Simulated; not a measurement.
# What PBE and HSE06 cost for ThSn3

The system is a crystal of composition ThSn3. A run at the HSE06 level (4 atoms, 4×4×4 k mesh) needed 28 s, on 4 threads of an Arm Neoverse V1. Every run below took under a minute.

Cell: 4 atoms, space group Pm-3m, edges of 4.762 Å, angles of 90°, 26.99 Å³ per atom. Single points with forces and stress, run with an electronic-structure code. Settings: no spin polarisation. Each one ran with 4 threads of an Arm Neoverse V1.

| Method | Basis | k mesh | Gap (eV) | Pressure (GPa) | Wall time |
| --- | --- | --- | --- | --- | --- |
| PBE | PAW, 420 eV | 4×4×4 | none | −0.2 | 0.79 s |
| r²SCAN | PAW, 500 eV | 8×8×8 | none | −0.9 | 5.8 s |
| HSE06 | PAW, 420 eV | 4×4×4 | none | −1.8 | 28 s |

No ratio to PBE is drawn for r²SCAN or HSE06, because of different settings or a very short run.

The HSE06 run was launched with `dft run input.yaml --threads 4 --pin off --max-ram 8192MiB --backend cpu --events-out ev --progress --plain --runs-dir out`.

Times are wall-clock times, each measured once on a host shared with other jobs, which makes it rough. The times of the program are those of a development build of December 2026. The results hold for the settings shown, and need not be converged.
